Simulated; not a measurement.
# Na3S: results and run times by method

Na3S has 4 atoms, and is taken here with a charge of +1 and with spin multiplicity 1. A run at the CCSD(T)/def2-TZVPP level (138 basis functions) needed 4.6 s, on 4 threads of an AMD EPYC 9R45 (Zen 5), building on an earlier run. Every run below took under ten seconds.

Neighbour distances: Na–S 2.49 Å. Single points, computed with an electronic-structure code. Settings: no search from other starts. Hardware for each run: 4 threads of an AMD EPYC 9R45 (Zen 5).

| Method | Basis | Energy (hartree) | Correlation energy (hartree) | HOMO–LUMO gap (eV) | Wall time | Notes |
| --- | --- | --- | --- | --- | --- | --- |
| PBE-D4 | def2-TZVP (133 functions) | −884.51209 | – | 2.30 | 0.45 s | started from an earlier run |
| B97M-V | def2-TZVP (133 functions) | −884.81369 | – | 2.62 | 1.5 s | started from an earlier run |
| r²SCAN-D4 | def2-TZVP (133 functions) | −884.91928 | – | 3.11 | 0.80 s | started from an earlier run |
| HF | 6-31G (52 functions) | −883.01316 | – | 7.59 | 0.15 s |  |
| B3LYP-D4 | def2-TZVP (133 functions) | −885.09171 | – | 3.38 | 0.60 s | started from an earlier run |
| PBE0-D4 | def2-TZVP (133 functions) | −884.59030 | – | 3.89 | 0.50 s | started from an earlier run |
| ωB97X-V | def2-TZVP (133 functions) | −884.86690 | – | 7.43 | 1.4 s | started from an earlier run |
| B2PLYP | def2-TZVP (133 functions) | −884.70040 | – | – | 1.7 s | 8 frozen orbitals; started from an earlier run; also forces |
| MP2 | def2-TZVP (133 functions) | −883.75887 | −0.68051 | – | 0.40 s | 8 frozen orbitals; started from an earlier run |
| RPA@PBE | def2-TZVP (133 functions) | −884.09388 | −1.03913 | – | 0.75 s | 8 frozen orbitals; started from an earlier run |
| CCSD(T) | def2-TZVPP (138 functions) | −883.80621 | −0.72785 | – | 4.6 s | 8 frozen orbitals; started from an earlier run |

No ratio to PBE-D4/def2-TZVP is drawn for the higher levels, because of different settings or a start from an earlier run.

The CCSD(T)/def2-TZVPP run was launched with `dft run in.yaml --threads 4 --pin off --events-out ev --progress --plain --max-ram 3916MiB`.

Times are wall-clock times, each measured once on a shared host, where other jobs can slow it. The program was a development build of December 2026, and later builds may differ in speed. Results belong to these settings; their convergence is not shown here.
